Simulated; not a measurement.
# Timings for InBN3H7: LDA, CCSD(T) and more

InBN3H7 (SMILES B[NH][In]([NH2])[NH2]) has 12 atoms, and is taken here as neutral and with spin multiplicity 1. A run at the CCSD(T)/def2-TZVPP level (272 basis functions) finished in 4.9 min, on 4 threads of an Intel Xeon Platinum 8259CL (Cascade Lake).

Neighbour distances: In–N 2.01 to 2.05 Å, B–N 1.39 Å, N–H 1.01 Å, B–H 1.20 Å. Single points, computed with an electronic-structure code. Settings: core potential. Each run used 4 threads of an Intel Xeon Platinum 8259CL (Cascade Lake).

| Method | Basis | Energy (hartree) | Correlation energy (hartree) | HOMO–LUMO gap (eV) | Dipole (D) | Wall time | Notes |
| --- | --- | --- | --- | --- | --- | --- | --- |
| LDA | def2-TZVPP (272 functions) | −381.60297 | – | 3.97 | – | 2.5 s |  |
| BLYP-D4 | def2-TZVPP (272 functions) | −383.48900 | – | 3.90 | – | 4.2 s |  |
| B97M-V | def2-TZVPP (272 functions) | −383.56715 | – | 4.41 | – | 11 s |  |
| r²SCAN-D4 | def2-TZVPP (272 functions) | −383.54787 | – | 4.61 | 2.32 | 7.5 s | also forces |
| CAM-B3LYP-D4 | def2-TZVPP (272 functions) | −383.48454 | – | 8.59 | – | 7.0 s |  |
| HSE06-D4 | def2-TZVPP (272 functions) | −383.34848 | – | 5.51 | – | 6.0 s |  |
| PBE0-D4 | def2-TZVPP (272 functions) | −383.36087 | – | 6.29 | – | 6.0 s |  |
| B2PLYP | def2-TZVPP (272 functions) | −383.21888 | – | – | – | 12 s | 8 frozen orbitals |
| MP2 | def2-QZVPP (520 functions) | −382.74730 | −1.28439 | – | – | 40 s | 8 frozen orbitals |
| RPA@PBE | def2-TZVPP (272 functions) | −383.01069 | −1.62459 | – | – | 14 s | 8 frozen orbitals |
| CCSD(T) | def2-TZVPP (272 functions) | −382.55680 | −1.10548 | – | – | 4.9 min | 8 frozen orbitals |

At the same numerical settings on the same kind of machine, B2PLYP/def2-TZVPP took about 4.7 times as long as LDA/def2-TZVPP, RPA@PBE/def2-TZVPP about 5.7 times and CCSD(T)/def2-TZVPP about 120 times. No ratio to LDA/def2-TZVPP is drawn for r²SCAN-D4/def2-TZVPP or MP2/def2-QZVPP, since the runs differ in settings.

The CCSD(T)/def2-TZVPP run was launched with `dft run in.yaml --threads 4 --pin off --events-out ev --progress --plain --max-ram 10444MiB`.

Times are wall-clock times, each measured once on a shared host, where other jobs can slow it. The program was a development build of December 2026, and later builds may differ in speed. Unless noted, its times include a search for a lower state from other starts. Results belong to these settings; their convergence is not shown here.
